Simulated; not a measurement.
# NbCl2F3 at 2 levels of theory: results, times and hardware

NbCl2F3 has 6 atoms, and is taken here with a charge of +1 and with spin multiplicity 2. A run at the r²SCANh/def2-TZVPP level (233 basis functions) finished in 2.2 min, on 4 threads of an Arm Neoverse V2. Every run below took under five minutes.

Neighbour distances: Nb–Cl 2.25 to 2.31 Å, Nb–F 1.83 to 1.86 Å. Single points with forces, computed with an electronic-structure code. Settings: core potential. Hardware for each run: 4 threads of an Arm Neoverse V2.
- LDA (def2-SVP, 109 functions; unrestricted): 6.0 s; energy −1271.30495 hartree
- r²SCANh (def2-TZVPP, 233 functions; restricted open-shell): 2.2 min; energy −1276.77362 hartree

No ratio is drawn from the two times, since the runs differ in settings.

The r²SCANh/def2-TZVPP run was launched with `dft run in.yaml --threads 4 --pin off --events-out ev --progress --plain --max-ram 10444MiB`.

Each time is the wall time of a single run on a shared host, where other jobs can slow it. The times of the program are those of a development build of December 2026. Unless noted, its times include a search for a lower state from other starts. Results belong to these settings; their convergence is not shown here.
